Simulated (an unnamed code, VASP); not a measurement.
# How long does HSE06 take for WP2?

The system is a crystal of composition WP2. A run at the HSE06 level (6 atoms, 6×6×4 k mesh) took 4.7 min in the unnamed code, on 4 threads of an Arm Neoverse N1.

Cell: 6 atoms, space group Cmc2_1, edges of 5.807, 5.807 and 4.989 Å, angles of 90°, 90° and 148.2°, 14.79 Å³ per atom. Single points with forces and stress, run with the unnamed code. Settings: no spin polarisation.

| Method | Basis | k mesh | Gap (eV) | Pressure (GPa) | Largest force (eV/Å) | Wall time | Hardware | Notes |
| --- | --- | --- | --- | --- | --- | --- | --- | --- |
| PBE | PAW, 420 eV | 8×8×6 | none | 2.0 | 0.256 | 16 s | 4 threads, Arm Neoverse N1 | also bands on a path |
| PBEsol | PAW, 420 eV | 6×6×4 | none | −3.6 | 0.287 | 4.3 s | 4 threads, Arm Neoverse N1 |  |
| r²SCAN | PAW, 500 eV | 8×8×6 | none | 0.0 | 0.005 | 24 s | 4 threads, Arm Neoverse N1 | also bands on a path |
| HSE06 | PAW, 420 eV | 6×6×4 | none | −3.4 | 0.119 | 4.7 min | 4 threads, Arm Neoverse N1 | also bands on a path |
| PBE0 | PAW, 420 eV | 6×6×4 | none | −3.5 | 0.281 | 2.6 min | 4 threads, Arm Neoverse N1 |  |
| PBE0 | PAW, 420 eV | 6×6×4 | none | −3.5 | 0.281 | 88 s | 1 × NVIDIA H100 + 2 threads, AMD EPYC 7R13 (Zen 3) |  |

No ratio to PBE is drawn for the higher levels, since the runs differ in hardware or settings.

Starting cell: 6 atoms, space group Cmc2_1, edges of 5.829, 5.829 and 5.005 Å, angles of 90°, 90° and 148.3°, 14.90 Å³ per atom. Relaxations of cell and atoms, computed with VASP 6.6.1. Settings: a 12×12×8 k mesh; no spin polarisation.

| Method | Basis | Relaxed volume (Å³/atom) | Gap (eV) |
| --- | --- | --- | --- |
| PBEsol | PAW (P, W_sv), 500 eV | 14.49 | none |
| r²SCAN | PAW (P, W_sv), 550 eV | 14.78 | none |

The HSE06 run was launched with `dft run input.yaml --threads 4 --pin off --max-ram 7372MiB --backend cpu --events-out ev --progress --plain --runs-dir out`.

Times are wall-clock times, each measured once on a shared host, where other jobs can slow it. Other jobs may have used the GPU too. The times of the unnamed code are those of a development build of December 2026. The results hold for the settings shown, and need not be converged.
